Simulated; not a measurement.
# ZrGe7O15 at 3 levels of theory: results, times and hardware

The system is a supercell of composition ZrGe7O15. A run at the HSE06 level (23 atoms, 1×1×1 shifted k mesh) needed 14 s, on 8 threads of an Arm Neoverse V2. Every run below took under a minute.

Cell: 23 atoms, edges of 6.347, 6.347 and 5.811 Å, angles of 90°, 10.18 Å³ per atom. Single points with forces, run with an electronic-structure code. Settings: no spin polarisation. Each one ran with 8 threads of an Arm Neoverse V2.
- PBE (plane waves to 420 eV with PAW (an earlier set); 2×2×2 shifted mesh): 2.7 s; gap 2.67 eV, largest force 0.111 eV/Å
- r²SCAN (plane waves to 500 eV with PAW (an earlier set); 1×1×1 shifted mesh): 2.1 s; gap 3.18 eV, largest force 0.650 eV/Å
- HSE06 (plane waves to 420 eV with PAW (an earlier set); 1×1×1 shifted mesh): 14 s; gap 4.11 eV, largest force 0.741 eV/Å

No ratio to PBE is drawn for r²SCAN or HSE06, since the runs differ in settings.

The HSE06 run was launched with `dft run input.yaml --threads 8 --pin off --max-ram 18841MiB --backend cpu --events-out ev --progress --plain --runs-dir out`.

Each time is the wall time of a single run on a host shared with other jobs, which makes it rough. The times of the program are those of a development build of December 2026. Gaps lie between the cell's highest filled and lowest empty level on the k mesh. The 1×1×1 mesh is coarse, and a denser one would cost more. Results belong to these settings; their convergence is not shown here.
